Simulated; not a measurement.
# The cost of calculations on Zn14AsO16

The system is a supercell of composition Zn14AsO16 with a charge of +1 per cell. A run at the HSE06 level (31 atoms, 1×1×1 shifted k mesh) needed 23 s, on 8 threads of an Intel Xeon Platinum 8488C (Sapphire Rapids), building on an earlier run. Every run below took under a minute.

Cell: 31 atoms, edges of 6.560, 6.560 and 10.588 Å, angles of 90°, 90° and 120°, 12.73 Å³ per atom. Single points with forces, computed with an electronic-structure code. Settings: a 1×1×1 shifted k mesh; no spin polarisation. Each run used 8 threads of an Intel Xeon Platinum 8488C (Sapphire Rapids).
- LDA (plane waves to 420 eV with PAW (an earlier set)): 2.4 s; gap 2.01 eV, largest force 0.517 eV/Å
- PBE (plane waves to 550 eV with PAW (an earlier set)): 3.2 s; gap 2.10 eV, largest force 0.018 eV/Å
- r²SCAN (plane waves to 500 eV with PAW (an earlier set)): 3.8 s; gap 2.49 eV, largest force 0.651 eV/Å
- HSE06 (plane waves to 420 eV with PAW (an earlier set); started from an earlier run; also populations and analysis of states): 23 s; gap 3.77 eV, largest force 1.032 eV/Å

No ratio to PBE is drawn for r²SCAN or HSE06, since the runs differ in settings. The gap is 1.76 eV wider with HSE06 than with LDA. At one k point in this cell, the results of HSE06 may be off.

The HSE06 run was launched with `dft run input.yaml --threads 8 --pin off --max-ram 19783MiB --backend cpu --events-out ev --progress --plain --runs-dir out`.

Each time is the wall time of a single run on a shared host, where other jobs can slow it. The times of the program are those of a development build of December 2026. Gaps lie between the cell's highest filled and lowest empty level on the k mesh. The 1×1×1 mesh is coarse, and a denser one would cost more. Results belong to these settings; their convergence is not shown here.
